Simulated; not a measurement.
# C3HF5O at 3 levels of theory: results, times and hardware

C3HF5O (SMILES FC(F)=COC(F)(F)F) has 10 atoms, and is taken here as neutral and with spin multiplicity 1. A run at the CCSD(T)/def2-SVP level (131 basis functions) needed 45 s, on 4 threads of an Arm Neoverse V1. Every run below took under a minute.

Neighbour distances: C–F 1.31 to 1.34 Å, C–O 1.36 to 1.38 Å, C–C 1.33 Å, C–H 1.09 Å. Single points, run with an electronic-structure code. Each one ran with 4 threads of an Arm Neoverse V1.
- MP2 (def2-TZVPP, 293 functions; 9 frozen orbitals): 8.1 s; energy −688.43455 hartree, correlation energy −1.92306 hartree
- CCSD(T) (def2-SVP, 131 functions; 9 frozen orbitals): 45 s; energy −687.19854 hartree, correlation energy −1.53503 hartree

No cost ratio is given, since the runs differ in settings.

Another geometry was used too. Neighbour distances: C–F 1.32 to 1.34 Å, C–O 1.33 to 1.39 Å, C–C 1.32 Å, C–H 1.08 Å. Single point, run with an electronic-structure code. Settings: def2-SVP (131 functions); no search from other starts. r²SCAN-D4 took 2.1 s on 4 threads of an Arm Neoverse V1. Result: energy −688.49504 hartree.

The CCSD(T)/def2-SVP run was launched with `dft run input.yaml --threads 4 --pin off --max-ram 7830MiB --events-out events.jsonl --progress --plain --runs-dir runs`.

Times are wall-clock times, each measured once on a shared host, where other jobs can slow it. The program was a development build of December 2026, and later builds may differ in speed. Unless noted, its times include a search for a lower state from other starts. The results hold for the settings shown, and need not be converged.
